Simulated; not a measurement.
# Timings for CHBS2: PBE, CCSD(T) and more

CHBS2 has 5 atoms, and is taken here with a charge of +1 and with spin multiplicity 2. A run at the CCSD(T)/def2-TZVPP level (160 basis functions) needed 36 s, on 2 threads of an Arm Neoverse V1. Every run below took under a minute.

Neighbour distances: C–S 1.59 to 1.83 Å, B–S 1.76 Å, B–C 1.49 Å, B–H 1.18 Å. Single points, computed with an electronic-structure code. Settings: unrestricted. Each one ran with 2 threads of an Arm Neoverse V1.

| Method | Basis | Energy (hartree) | Correlation energy (hartree) | Wall time | Notes |
| --- | --- | --- | --- | --- | --- |
| PBE-D4 | def2-TZVPP (160 functions) | −859.22458 | – | 6.5 s |  |
| r²SCAN-D4 | def2-TZVPP (160 functions) | −859.55176 | – | 8.0 s |  |
| B3LYP-D4 | def2-TZVPP (160 functions) | −859.68306 | – | 5.5 s |  |
| PBE0-D4 | def2-TZVPP (160 functions) | −859.28253 | – | 6.5 s |  |
| ωB97M-V | def2-TZVPP (160 functions) | −859.57033 | – | 15 s |  |
| B2PLYP | def2-TZVPP (160 functions) | −859.32977 | – | 10 s | 12 frozen orbitals |
| MP2 | def2-QZVPP (284 functions) | −858.52609 | −0.58348 | 38 s | 12 frozen orbitals |
| CCSD(T) | def2-TZVPP (160 functions) | −858.53584 | −0.61766 | 36 s | 12 frozen orbitals |

No ratio to PBE-D4/def2-TZVPP is drawn for the higher levels, because of different settings or searches for a lower state. ⟨S²⟩ of the unrestricted determinant reaches 0.91, against 0.75 for a pure spin state.

The CCSD(T)/def2-TZVPP run was launched with `dft run in.yaml --threads 2 --pin off --events-out ev --progress --plain --max-ram 4352MiB`.

Each time is the wall time of a single run on a host shared with other jobs, which makes it rough. The times of the program are those of a development build of December 2026. Unless noted, its times include a search for a lower state from other starts. Results belong to these settings; their convergence is not shown here.
